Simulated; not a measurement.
# Timings for Ag3SI: PBE, HSE06 and more

The system is a crystal of composition Ag3SI. A run at the HSE06 level (5 atoms, 4×4×4 k mesh) took 2.6 min, on 4 threads of an Arm Neoverse V2. Every run below took under five minutes.

Cell: 5 atoms, space group C2, edges of 4.846, 4.846 and 5.112 Å, angles of 90.1°, 89.9° and 87.4°, 23.99 Å³ per atom. Single points with forces and stress, run with an electronic-structure code. Settings: no spin polarisation.

| Method | Basis | k mesh | Gap (eV) | Pressure (GPa) | Largest force (eV/Å) | Wall time | Hardware | Notes |
| --- | --- | --- | --- | --- | --- | --- | --- | --- |
| PBE | PAW, 420 eV | 6×6×6 | 0.05 | 1.0 | 0.059 | 20 s | 4 threads, Arm Neoverse V2 | also bands on a path and fields on a grid |
| r²SCAN | PAW, 500 eV | 4×4×4 | 0.51 | 0.0 | 0.004 | 22 s | 2 threads, Arm Neoverse V1 |  |
| HSE06 | PAW, 420 eV | 4×4×4 | 1.04 | 0.8 | 0.055 | 2.6 min | 4 threads, Arm Neoverse V2 | also bands on a path |
| PBE0 | PAW, 420 eV | 4×4×4 | 1.68 | 0.7 | 0.054 | 2.7 min | 4 threads, Arm Neoverse V2 | also bands on a path |

No ratio to PBE is drawn for r²SCAN, HSE06 or PBE0, since the runs differ in hardware or settings.

Starting cell: 5 atoms, space group C2, edges of 4.847, 4.849 and 5.215 Å, angles of 90.2°, 89.8° and 87°, 24.48 Å³ per atom. Relaxations of cell and atoms, computed with an electronic-structure code. Settings: a 6×6×4 k mesh; no spin polarisation. Each run used 4 threads of an Arm Neoverse V2.

| Method | Basis | Relaxed volume (Å³/atom) | Gap (eV) | Wall time | Notes |
| --- | --- | --- | --- | --- | --- |
| LDA | PAW, 420 eV | 21.74 | none | 75 s | also fields on a grid |
| r²SCAN | PAW, 500 eV | 23.99 | 0.51 | 2.0 min |  |

No cost ratio is given, since the runs differ in settings.

The HSE06 run was launched with `dft run input.yaml --threads 4 --pin off --max-ram 4608MiB --backend cpu --events-out ev --progress --plain --runs-dir out`.

Times are wall-clock times, each measured once on a shared host, where other jobs can slow it. The program was a development build of December 2026, and later builds may differ in speed. Gaps are read on the k mesh, which can miss the band edges. The results hold for the settings shown, and need not be converged.
